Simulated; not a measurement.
How long does CCSD(T) take for GaAlNH3?

GaAlNH3 has 6 atoms, and is taken here as neutral and with spin multiplicity 1. A run at the CCSD(T)/def2-TZVPP level (163 basis functions) needed 29 s, on 2 threads of an Arm Neoverse V1. Every run below took under a minute.

Neighbour distances: Ga–N 1.89 Å, Al–N 1.78 Å, Al–H 1.59 Å, N–H 1.02 Å. Single points, run with an electronic-structure code. Hardware for each run: 2 threads of an Arm Neoverse V1.

Method     Basis                       Energy (hartree)  Correlation energy (hartree)  HOMO–LUMO gap (eV)  Dipole (D)  Wall time  Notes
LDA        def2-TZVPP (163 functions)  −2219.35911       –                             3.50                –           1.1 s
revPBE-D4  def2-TZVPP (163 functions)  −2223.70964       –                             3.58                –           1.9 s
B97M-V     def2-TZVPP (163 functions)  −2223.47527       –                             3.76                –           8.0 s
r²SCAN-D4  def2-TZVPP (163 functions)  −2223.83603       –                             3.96                1.23        4.8 s      also forces
BHLYP-D4   def2-TZVPP (163 functions)  −2223.86209       –                             6.90                –           2.9 s
HSE06-D4   def2-TZVPP (163 functions)  −2223.46485       –                             4.51                –           2.9 s
PBE0-D4    def2-TZVPP (163 functions)  −2223.47460       –                             5.27                –           2.7 s
PBE-QIDH   def2-TZVPP (163 functions)  −2223.03395       –                             –                   –           4.8 s      15 frozen orbitals
MP2        def2-QZVPP (306 functions)  −2222.25486       −0.76637                      –                   –           14 s       15 frozen orbitals
RPA@PBE    def2-TZVPP (163 functions)  −2222.20324       −0.81659                      –                   –           4.3 s      15 frozen orbitals
CCSD(T)    def2-TZVPP (163 functions)  −2221.97440       −0.53609                      –                   –           29 s       15 frozen orbitals

With matching settings and hardware, PBE-QIDH/def2-TZVPP took about 4.3 times as long as LDA/def2-TZVPP, RPA@PBE/def2-TZVPP about 3.9 times and CCSD(T)/def2-TZVPP about 26 times. No ratio to LDA/def2-TZVPP is drawn for r²SCAN-D4/def2-TZVPP or MP2/def2-QZVPP, since the runs differ in settings.

The CCSD(T)/def2-TZVPP run was launched with:
    dft run in.yaml --threads 2 --pin off --events-out ev --progress --plain --max-ram 4352MiB

Times are wall-clock times, each measured once on a shared host, where other jobs can slow it. The program was a development build of December 2026, and later builds may differ in speed. Unless noted, its times include a search for a lower state from other starts. Results belong to these settings; their convergence is not shown here.
